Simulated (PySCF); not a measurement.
# Timings for GaSi3H7SO6: OPBE and PBE0

GaSi3H7SO6 has 18 atoms, and is taken here as neutral and with spin multiplicity 1. An NMR calculation at the PBE0/pcSseg-1 level (274 basis functions) finished in 1.8 min in PySCF, on 1 thread of an Arm Neoverse V2. Every run below took under five minutes.

Neighbour distances include: Ga–S 2.25 Å, Ga–Si 2.85 Å, Ga–O 1.75 to 2.30 Å, Si–S 2.11 Å. NMR calculation with field gradients and fields on a grid, computed with PySCF 2.14.0 (with in-house routines). Settings: pcSseg-1 (274 functions); density fitting. PBE0 took 1.8 min on 1 thread of an Arm Neoverse V2. Result: mean H shielding 27.83 ppm, HOMO–LUMO gap 7.13 eV.

The geometry is the same as above. TDDFT calculation with polarisability, run with PySCF 2.14.0 (with in-house routines). Settings: def2-SVP (223 functions); density fitting. OPBE (1 singlet and 4 triplets; Tamm–Dancoff) took 60 s on 1 thread of an Arm Neoverse V2. Result: lowest singlet excitation 5.50 eV, HOMO–LUMO gap 5.38 eV.

Each time is the wall time of a single run on a host shared with other jobs, which makes it rough. The results hold for the settings shown, and need not be converged.
